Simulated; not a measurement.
# How long does r²SCAN take for LaHTe?

The system is a crystal of composition LaHTe. A run at the r²SCAN level (6 atoms, 8×8×6 k mesh) finished in 29 s, on 1 thread of an Intel Xeon 6975P-C (Granite Rapids). Every run below took under a minute.

Starting cell: 6 atoms, space group Cmcm, edges of 4.271, 4.271 and 7.831 Å, angles of 90°, 90° and 93°, 23.78 Å³ per atom. Relaxation of cell and atoms, run with an electronic-structure code. Settings: plane waves to 420 eV with PAW; a 3×3×2 k mesh; no spin polarisation. PBE took 24 s on 1 thread of an Intel Xeon 6975P-C (Granite Rapids). Result: relaxed volume 26.48 Å³/atom, gap 0.86 eV.

Another cell: 6 atoms, space group Cmcm, edges of 9.327, 9.327 and 4.298 Å, angles of 90°, 90° and 153.4°, 27.93 Å³ per atom. Single point with forces and stress, computed with an electronic-structure code. Settings: plane waves to 500 eV with PAW; an 8×8×6 k mesh; no spin polarisation. r²SCAN took 29 s on 1 thread of an Intel Xeon 6975P-C (Granite Rapids). Result: gap 1.03 eV, pressure 0.1 GPa, largest force 0.087 eV/Å.

The r²SCAN run was launched with `dft run input.yaml --threads 1 --pin off --max-ram 2560MiB --backend cpu --events-out ev --progress --plain --runs-dir out`.

Times are wall-clock times, each measured once on a host shared with other jobs, which makes it rough. The times of the program are those of a development build of December 2026. Gaps are read on the k mesh, which can miss the band edges. Results belong to these settings; their convergence is not shown here.
